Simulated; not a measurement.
# How long does B3LYP take for WH5O4F?

WH5O4F has 11 atoms, and is taken here as neutral and with spin multiplicity 1. A geometry optimisation at the B3LYP/def2-SVP level (127 basis functions) finished in 53 s, on 4 threads of an Arm Neoverse V1. Every run below took under a minute.

Neighbour distances at the start: W–F 1.92 Å, W–O 1.87 to 1.93 Å, W–H 1.72 Å, O–H 0.97 Å. Geometry optimisation, run with an electronic-structure code. Settings: def2-SVP (127 functions); core potential. B3LYP took 53 s on 4 threads of an Arm Neoverse V1. Result: energy −470.70658 hartree, dipole 1.72 D.

Neighbour distances at the start: W–F 1.85 Å, W–O 1.94 Å, W–H 1.72 Å, O–H 1.01 Å. Geometry optimisation, run with an electronic-structure code. Settings: def2-SVP (127 functions); core potential. PBE took 51 s on 4 threads of an Arm Neoverse V1. Result: energy −470.34377 hartree, dipole 1.09 D.

The B3LYP run was launched with `dft run input.yaml --threads 4 --pin off --max-ram 5120MiB --backend cpu --events-out ev --progress --plain --runs-dir out`.

Each time is the wall time of a single run on a shared host, where other jobs can slow it. The program was a development build of December 2026, and later builds may differ in speed. Unless noted, its times include a search for a lower state from other starts. Results belong to these settings; their convergence is not shown here.
